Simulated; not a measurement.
# How long does CCSD(T) take for BrF?

BrF has 2 atoms, and is taken here with a charge of −1 and with spin multiplicity 2. A run at the CCSD(T)/def2-SVP level (46 basis functions) took 2.6 s, on 1 thread of an Arm Neoverse V1. Every run below took under ten seconds.

Neighbour distances: Br–F 1.75 Å. Single points, computed with an electronic-structure code. Settings: unrestricted.

| Method | Basis | Energy (hartree) | Correlation energy (hartree) | Wall time | Hardware | Notes |
| --- | --- | --- | --- | --- | --- | --- |
| RPBE-D4 | def2-mTZVPP (60 functions) | −2673.82900 | – | 1.3 s | 2 threads, AMD EPYC 7R13 (Zen 3) | no search from other starts; also forces |
| MP2 | def2-SVP (46 functions) | −2671.77756 | −0.41462 | 0.40 s | 1 thread, Arm Neoverse V1 | 10 frozen orbitals |
| CCSD | def2-SVP (46 functions) | −2671.78211 | −0.41916 | 0.91 s | 1 thread, Arm Neoverse V1 | 10 frozen orbitals |
| CCSD(T) | def2-SVP (46 functions) | −2671.78800 | −0.42506 | 2.6 s | 1 thread, Arm Neoverse V1 | 10 frozen orbitals |

No ratio to RPBE-D4/def2-mTZVPP is drawn for MP2/def2-SVP, CCSD/def2-SVP or CCSD(T)/def2-SVP, since the runs differ in hardware and settings. MP2/def2-SVP gives 98 % of the correlation energy of CCSD(T)/def2-SVP.

The CCSD(T)/def2-SVP run was launched with `dft run run.yaml --threads 1 --pin off --max-ram 3480MiB --events-out events.jsonl --progress --plain --runs-dir runs`.

Times are wall-clock times, each measured once on a host shared with other jobs, which makes it rough. The program was a development build of December 2026, and later builds may differ in speed. Unless noted, its times include a search for a lower state from other starts. Results belong to these settings; their convergence is not shown here.
